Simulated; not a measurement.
# How long does CCSD(T) take for ZrH2O2I2?

ZrH2O2I2 has 7 atoms, and is taken here as neutral and with spin multiplicity 3, which need not be its ground state. A run at the CCSD(T)/def2-SVP level (121 basis functions) took 5.7 min, on 2 threads of an Arm Neoverse V1. Every run below took under ten minutes.

Neighbour distances: I–I 3.21 Å, Zr–I 2.94 Å, Zr–O 1.91 Å, O–H 0.96 Å. Single points, computed with an electronic-structure code. Settings: unrestricted; core potential. Each one ran with 2 threads of an Arm Neoverse V1.
- MP2 (def2-TZVPP, 246 functions; 10 frozen orbitals): 49 s; energy −792.82132 hartree, correlation energy −1.79882 hartree
- CCSD(T) (def2-SVP, 121 functions; 10 frozen orbitals): 5.7 min; energy −791.68123 hartree, correlation energy −0.88104 hartree

No ratio is drawn from the two times, since the runs differ in settings.

The CCSD(T)/def2-SVP run was launched with `dft run input.yaml --threads 2 --pin off --max-ram 5220MiB --events-out events.jsonl --progress --plain --runs-dir runs`.

Times are wall-clock times, each measured once on a shared host, where other jobs can slow it. The times of the program are those of a development build of December 2026. Unless noted, its times include a search for a lower state from other starts. The results hold for the settings shown, and need not be converged.
